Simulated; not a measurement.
Timings for Mg5H4O7: PBE, CCSD(T) and more

Mg5H4O7 has 16 atoms, and is taken here as neutral and with spin multiplicity 1. A run at the CCSD(T)/def2-SVP level (208 basis functions) took 25 s, on one NVIDIA H100 GPU and 2 threads of an AMD EPYC 7R13 (Zen 3), building on an earlier run. Every run below took under a minute.

Neighbour distances: Mg–Mg 2.63 to 2.87 Å, Mg–O 1.90 to 2.18 Å, Mg–H 2.15 Å, O–H 0.97 to 1.03 Å. Single points, run with an electronic-structure code. Settings: no search from other starts.

Method        Basis                      Energy (hartree)  Correlation energy (hartree)  HOMO–LUMO gap (eV)  Dipole (D)  Wall time  Hardware                                            Notes
PBE-D4        def2-TZVP (401 functions)  −1529.04715       –                             2.19                4.52        3.2 s      1 × NVIDIA H100 + 2 threads, AMD EPYC 7R13 (Zen 3)  density fitting; started from an earlier run; also forces
r²SCAN-D4     def2-TZVP (401 functions)  −1529.84789       –                             2.84                –           7.0 s      1 × NVIDIA H100 + 2 threads, AMD EPYC 7R13 (Zen 3)  density fitting; started from an earlier run
HF            6-31G (136 functions)      −1524.78818       –                             9.88                –           3.0 s      2 threads, AMD EPYC 7R13 (Zen 3)
B3LYP-D4      6-31G (136 functions)      −1529.89349       –                             3.61                –           7.0 s      2 threads, AMD EPYC 7R13 (Zen 3)
CAM-B3LYP-D4  def2-TZVP (401 functions)  −1530.07256       –                             6.39                –           6.5 s      1 × NVIDIA H100 + 2 threads, AMD EPYC 7R13 (Zen 3)  density fitting; started from an earlier run
HSE06-D4      def2-TZVP (401 functions)  −1529.06413       –                             3.52                –           4.6 s      1 × NVIDIA H100 + 2 threads, AMD EPYC 7R13 (Zen 3)  density fitting; started from an earlier run
PBE-QIDH      def2-TZVP (401 functions)  −1528.87754       –                             –                   –           6.5 s      1 × NVIDIA H100 + 2 threads, AMD EPYC 7R13 (Zen 3)  12 frozen orbitals; density fitting; started from an earlier run
MP2           def2-TZVP (401 functions)  −1527.93727       −2.74471                      –                   –           7.5 s      1 × NVIDIA H100 + 2 threads, AMD EPYC 7R13 (Zen 3)  12 frozen orbitals; started from an earlier run
RPA@PBE       def2-TZVP (401 functions)  −1529.11589       −4.06638                      –                   –           11 s       1 × NVIDIA H100 + 2 threads, AMD EPYC 7R13 (Zen 3)  12 frozen orbitals; started from an earlier run
CCSD(T)       def2-SVP (208 functions)   −1525.82601       −1.61488                      –                   –           25 s       1 × NVIDIA H100 + 2 threads, AMD EPYC 7R13 (Zen 3)  12 frozen orbitals; started from an earlier run

At the same numerical settings on the same kind of machine, B3LYP-D4/6-31G took about 2.3 times as long as HF/6-31G. No ratio to HF/6-31G is drawn for the other higher levels, since the runs differ in hardware and settings.

The CCSD(T)/def2-SVP run was launched with:
    dft run in.yaml --threads 2 --pin off --events-out ev --progress --plain --max-ram 32768MiB --backend cuda --devices 0, --max-vram 18GiB

Times are wall-clock times, each measured once on a shared host, where other jobs can slow it. Other jobs may have used the GPU too. The times of the program are those of a development build of December 2026. Results belong to these settings; their convergence is not shown here.
